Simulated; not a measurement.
# CH3GaS at 8 levels of theory: results, times and hardware

CH3GaS has 6 atoms, and is taken here with a charge of +1 and with spin multiplicity 2. A run at the CCSD(T)/def2-TZVPP level (163 basis functions) finished in 1.8 min, on 2 threads of an Arm Neoverse V2. Every run below took under five minutes.

Neighbour distances include: Ga–S 2.16 Å, Ga–C 1.93 Å, C–S 1.89 Å, Ga–H 1.53 Å. Single points, run with an electronic-structure code. Settings: unrestricted. Each one ran with 2 threads of an Arm Neoverse V2.

| Method | Basis | Energy (hartree) | Correlation energy (hartree) | Wall time | Notes |
| --- | --- | --- | --- | --- | --- |
| PBE-D4 | def2-TZVPP (163 functions) | −2362.12926 | – | 10 s |  |
| r²SCAN-D4 | def2-TZVPP (163 functions) | −2362.57857 | – | 25 s |  |
| B3LYP-D4 | def2-TZVPP (163 functions) | −2362.71267 | – | 19 s |  |
| PBE0-D4 | def2-TZVPP (163 functions) | −2362.20176 | – | 15 s |  |
| ωB97M-V | def2-TZVPP (163 functions) | −2362.48774 | – | 42 s |  |
| B2PLYP | def2-TZVPP (163 functions) | −2362.10427 | – | 23 s | 15 frozen orbitals |
| MP2 | def2-QZVPP (306 functions) | −2360.95401 | −0.79204 | 58 s | 15 frozen orbitals |
| CCSD(T) | def2-TZVPP (163 functions) | −2360.68386 | −0.57507 | 1.8 min | 15 frozen orbitals |

No ratio to PBE-D4/def2-TZVPP is drawn for the higher levels, because of different settings or searches for a lower state.

The CCSD(T)/def2-TZVPP run was launched with `dft run in.yaml --threads 2 --pin off --events-out ev --progress --plain --max-ram 4352MiB`.

Times are wall-clock times, each measured once on a shared host, where other jobs can slow it. The times of the program are those of a development build of December 2026. Unless noted, its times include a search for a lower state from other starts. Results belong to these settings; their convergence is not shown here.
